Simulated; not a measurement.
# The cost of calculations on CH6SSi

CH6SSi has 9 atoms, and is taken here as neutral and with spin multiplicity 1. A run at the CCSD(T)/def2-TZVPP level (199 basis functions) took 45 s, on 2 threads of an Arm Neoverse V1.

Neighbour distances: Si–S 1.94 Å, Si–H 1.48 Å, C–H 1.09 Å. No bond of normal length joins SiH2S and CH4, which come within 2.80 Å. Single points, computed with an electronic-structure code. Hardware for each run: 2 threads of an Arm Neoverse V1.

| Method | Basis | Energy (hartree) | Correlation energy (hartree) | HOMO–LUMO gap (eV) | Wall time | Notes |
| --- | --- | --- | --- | --- | --- | --- |
| LDA | def2-TZVPP (199 functions) | −726.47712 | – | – | 1.3 s |  |
| PBE-D4 | def2-TZVPP (199 functions) | −729.05284 | – | – | 2.0 s |  |
| B97M-V | def2-TZVPP (199 functions) | −729.26352 | – | – | 9.5 s |  |
| r²SCAN-D4 | def2-TZVPP (199 functions) | −729.35358 | – | – | 4.2 s |  |
| HF | STO-3G (29 functions) | −719.60450 | – | – | 0.10 s |  |
| B3LYP-D4 | def2-TZVPP (199 functions) | −729.49304 | – | – | 2.5 s |  |
| PBE0-D4 | def2-TZVPP (199 functions) | −729.12170 | – | 4.74 | 2.8 s |  |
| ωB97M-V | def2-TZVPP (199 functions) | −729.35254 | – | – | 9.0 s |  |
| B2PLYP | def2-TZVPP (199 functions) | −729.14473 | – | – | 5.5 s | 11 frozen orbitals |
| MP2 | def2-QZVPP (377 functions) | −728.40984 | −0.52472 | – | 17 s | 11 frozen orbitals |
| RPA@PBE | def2-TZVPP (199 functions) | −728.70317 | −0.87997 | – | 4.8 s | 11 frozen orbitals |
| CCSD(T) | def2-TZVPP (199 functions) | −728.42295 | −0.56015 | – | 45 s | 11 frozen orbitals |

At the same numerical settings on the same kind of machine, B2PLYP/def2-TZVPP took about 2.7 times as long as PBE-D4/def2-TZVPP, RPA@PBE/def2-TZVPP about 2.3 times and CCSD(T)/def2-TZVPP about 22 times. No ratio to PBE-D4/def2-TZVPP is drawn for MP2/def2-QZVPP, since the runs differ in settings.

The CCSD(T)/def2-TZVPP run was launched with `dft run in.yaml --threads 2 --pin off --events-out ev --progress --plain --max-ram 4352MiB`.

Each time is the wall time of a single run on a host shared with other jobs, which makes it rough. The times of the program are those of a development build of December 2026. Unless noted, its times include a search for a lower state from other starts. The results hold for the settings shown, and need not be converged.
